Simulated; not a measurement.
# The cost of calculations on CH3AlSn

CH3AlSn (SMILES [AlH2][CH]=[Sn]) has 6 atoms, and is taken here as neutral and with spin multiplicity 3, which need not be its ground state. A run at the r²SCAN-D4/def2-SVP level (73 basis functions) finished in 3.3 s, on 2 threads of an Arm Neoverse V2.

Neighbour distances: Sn–C 2.24 Å, Al–C 1.97 Å, Al–H 1.55 to 1.56 Å, C–H 1.11 Å. Single points, computed with an electronic-structure code. Settings: unrestricted. Hardware for each run: 2 threads of an Arm Neoverse V2.
- r²SCAN-D4 (def2-SVP, 73 functions; no search from other starts; core potential): 3.3 s; energy −496.44265 hartree
- HF (STO-3G, 44 functions): 1.9 s; energy −6241.33176 hartree

No ratio is drawn from the two times, since the runs differ in settings.

The r²SCAN-D4/def2-SVP run was launched with `dft run input.yaml --threads 2 --pin off --max-ram 4350MiB --events-out events.jsonl --progress --plain --runs-dir runs`.

Each time is the wall time of a single run on a host shared with other jobs, which makes it rough. The times of the program are those of a development build of December 2026. Unless noted, its times include a search for a lower state from other starts. Results belong to these settings; their convergence is not shown here.
